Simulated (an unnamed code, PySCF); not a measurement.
# Timings for C4H8NPSi2: r²SCAN, CCSD(T) and more

C4H8NPSi2 (SMILES [SiH3]c1cpcc([SiH3])n1) has 16 atoms, and is taken here as neutral and with spin multiplicity 1. A run at the CCSD(T)/def2-SVP level (164 basis functions) finished in 46 s in the unnamed code, on 4 threads of an Arm Neoverse V2.

Neighbour distances include: C–P 1.73 Å, Si–C 1.90 Å, C–N 1.34 Å, C–C 1.40 Å. Single points, run with the unnamed code. Each run used 4 threads of an Arm Neoverse V2.
- MP2 (def2-TZVPP, 393 functions; 20 frozen orbitals): 19 s; energy −1130.47255 hartree, correlation energy −1.22092 hartree
- CCSD(T) (def2-SVP, 164 functions; 20 frozen orbitals): 46 s; energy −1129.80624 hartree, correlation energy −1.10897 hartree

No ratio is drawn from the two times, since the runs differ in settings.

Another geometry was used too. Neighbour distances include: C–P 1.74 Å, Si–C 1.90 Å, C–N 1.33 Å, C–C 1.38 to 1.39 Å. TDDFT calculation with polarisability and fields on a grid, run with PySCF 2.14.0 (with in-house routines). Settings: def2-SVPD (236 functions); density fitting; PBE0 (6 singlets and 2 triplets). Result: lowest singlet excitation 3.35 eV, HOMO–LUMO gap 4.78 eV.

Neighbour distances include: C–P 1.74 Å, Si–C 1.90 Å, C–N 1.33 Å, C–C 1.38 to 1.39 Å. Single point, computed with the unnamed code. Settings: def2-SVP (164 functions); no search from other starts. r²SCAN-D4 took 3.0 s on 4 threads of an Arm Neoverse V2. Result: energy −1131.64768 hartree.

The CCSD(T)/def2-SVP run was launched with `dft run input.yaml --threads 4 --pin off --max-ram 7830MiB --events-out events.jsonl --progress --plain --runs-dir runs`.

Each time is the wall time of a single run on a host shared with other jobs, which makes it rough. The unnamed code was a development build of December 2026, and later builds may differ in speed. Unless noted, its times include a search for a lower state from other starts. Results belong to these settings; their convergence is not shown here.
